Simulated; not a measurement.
What PBE and HSE06 cost for Si7PO16

The system is a supercell of composition Si7PO16. A run at the HSE06 level (24 atoms, 1×1×1 shifted k mesh) finished in 26 s, on 8 threads of an Arm Neoverse V2, building on an earlier run.

Cell: 24 atoms, edges of 8.726, 8.726 and 7.186 Å, angles of 65.7°, 65.7° and 48.6°, 15.27 Å³ per atom. Single points with forces, computed with an electronic-structure code. Settings: a 1×1×1 shifted k mesh; spin-polarised; total moment held. Each one ran with 8 threads of an Arm Neoverse V2.

Method  Basis                         Gap (eV)  Largest force (eV/Å)  Net moment (μB)  Wall time  Notes
PBE     PAW (an earlier set), 550 eV  0.06      0.021                 1.00             4.8 s
r²SCAN  PAW (an earlier set), 500 eV  0.18      0.479                 1.00             7.4 s
HSE06   PAW (an earlier set), 420 eV  0.51      0.622                 1.00             26 s       started from an earlier run; also populations, field gradients and analysis of states

No ratio to PBE is drawn for r²SCAN or HSE06, since the runs differ in settings. At one k point in this cell, the results of HSE06 may be off.

The HSE06 run was launched with:
    dft run input.yaml --threads 8 --pin off --max-ram 18841MiB --backend cpu --events-out ev --progress --plain --runs-dir out

Each time is the wall time of a single run on a shared host, where other jobs can slow it. The program was a development build of December 2026, and later builds may differ in speed. With spin, its times can include a search for a lower state. Gaps lie between the cell's highest filled and lowest empty level on the k mesh. The 1×1×1 mesh is coarse, and a denser one would cost more. Results belong to these settings; their convergence is not shown here.
